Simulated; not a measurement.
# What revPBE and B3LYP cost for ZrH3SOF3

ZrH3SOF3 has 9 atoms, and is taken here as neutral and with spin multiplicity 1. A geometry optimisation at the B3LYP-D4/def2-SVP level (120 basis functions) needed 42 s, on 2 threads of an AMD EPYC 9R45 (Zen 5). Every run below took under a minute.

Neighbour distances at the start: Zr–F 1.89 to 1.90 Å, Zr–O 2.29 Å, S–H 1.36 Å, O–H 0.97 Å. No bond of normal length joins ZrHOF3 and H2S, which come within 2.27 Å. Geometry optimisation, computed with an electronic-structure code. Settings: def2-SVP (120 functions); core potential. B3LYP-D4 took 42 s on 2 threads of an AMD EPYC 9R45 (Zen 5). Result: energy −821.76290 hartree, dipole 5.10 D.

Neighbour distances at the start: Zr–F 1.91 to 1.92 Å, Zr–O 2.03 Å, S–H 1.36 to 1.39 Å, O–H 0.97 Å. No bond of normal length joins ZrHOF3 and H2S, which come within 2.21 Å. Geometry optimisation, run with an electronic-structure code. Settings: def2-SVP (120 functions); core potential. revPBE-D4 took 23 s on 4 threads of an Arm Neoverse V1. Result: energy −821.57266 hartree, dipole 3.90 D.

The B3LYP-D4 run was launched with `dft run input.yaml --threads 2 --pin off --max-ram 3072MiB --backend cpu --events-out ev --progress --plain --runs-dir out`.

Each time is the wall time of a single run on a host shared with other jobs, which makes it rough. The program was a development build of December 2026, and later builds may differ in speed. Unless noted, its times include a search for a lower state from other starts. The results hold for the settings shown, and need not be converged.
